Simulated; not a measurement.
# NaAlF4 at 2 levels of theory: results, times and hardware

NaAlF4 has 6 atoms, and is taken here as neutral and with spin multiplicity 3, which need not be its ground state. A run at the B3LYP5/ANO-RCC-VTZP level (188 basis functions) needed 40 s, on 4 threads of an Intel Xeon 6975P-C (Granite Rapids). Every run below took under a minute.

Neighbour distances at the start: Na–Al 2.90 Å, Al–F 1.67 to 1.75 Å, Na–F 2.11 Å. Geometry optimisation, computed with an electronic-structure code. Settings: def2-SVP (89 functions); unrestricted; no search from other starts. r²SCAN-D4 took 37 s on 4 threads of an Intel Xeon 6975P-C (Granite Rapids). Result: energy −803.56852 hartree, dipole 6.86 D.

The geometry is the same as at the start above. Single point, run with an electronic-structure code. Settings: ANO-RCC-VTZP (188 functions); restricted open-shell. B3LYP5 took 40 s on 4 threads of an Intel Xeon 6975P-C (Granite Rapids). Result: energy −805.21680 hartree.

The B3LYP5/ANO-RCC-VTZP run was launched with `dft run in.yaml --threads 4 --pin off --events-out ev --progress --plain --max-ram 8704MiB`.

Times are wall-clock times, each measured once on a shared host, where other jobs can slow it. The times of the program are those of a development build of December 2026. Unless noted, its times include a search for a lower state from other starts. Results belong to these settings; their convergence is not shown here.
